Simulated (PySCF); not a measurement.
# C5H5Tm: results and run times by method

C5H5Tm has 11 atoms, and is taken here with a charge of +2 and with spin multiplicity 1. A run at the B3LYP level (128 basis functions) needed 15 s in PySCF, on 2 threads of an Intel Xeon Platinum 8259CL (Cascade Lake), building on an earlier run. Every run below took under a minute.

Neighbour distances: Tm–C 2.46 Å, C–C 1.42 Å, C–H 1.10 Å. Single points with forces, run with PySCF 2.14.0. Settings: Tm lcecp-1-SVP with ECP58, C def2-SVP, H def2-SVP (128 functions); density fitting; 12 f electrons in the core, outside the multiplicity; started from an earlier run. Each run used 2 threads of an Intel Xeon Platinum 8259CL (Cascade Lake).
- revPBE: 17 s; energy −231.56919 hartree, HOMO–LUMO gap 3.10 eV
- B3LYP: 15 s; energy −231.59151 hartree, HOMO–LUMO gap 4.23 eV

No ratio is drawn from the two times, because of a start from an earlier run.

The B3LYP run was launched with `OMP_NUM_THREADS=2 python run.py`.

Times are wall-clock times, each measured once on a shared host, where other jobs can slow it. Results belong to these settings; their convergence is not shown here.
